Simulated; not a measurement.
# Hg3P: results and run times by method

The system is a crystal of composition Hg3P. A run at the r²SCAN level (4 atoms, 8×8×8 k mesh) took 3.7 min, on 1 thread of an Arm Neoverse N1.

Starting cell: 4 atoms, space group Pmm2, edges of 4.598, 5.063 and 5.297 Å, angles of 90°, 30.83 Å³ per atom. Relaxation of cell and atoms, run with an electronic-structure code. Settings: plane waves to 420 eV with PAW; an 8×8×8 k mesh; no spin polarisation. PBE took 13 min on 1 thread of an Arm Neoverse N1. Result: relaxed volume 30.57 Å³/atom, no gap.

Another cell: 4 atoms, space group Pmm2, edges of 4.553, 5.242 and 5.122 Å, angles of 90°, 30.57 Å³ per atom. Single point with forces and stress, computed with an electronic-structure code. Settings: plane waves to 500 eV with PAW; an 8×8×8 k mesh; no spin polarisation. r²SCAN took 3.7 min on 1 thread of an Arm Neoverse N1. Result: no gap, pressure −1.5 GPa, largest force 0.080 eV/Å.

The r²SCAN run was launched with `dft run input.yaml --threads 1 --pin off --max-ram 2560MiB --backend cpu --events-out ev --progress --plain --runs-dir out`.

Times are wall-clock times, each measured once on a host shared with other jobs, which makes it rough. The times of the program are those of a development build of December 2026. Results belong to these settings; their convergence is not shown here.
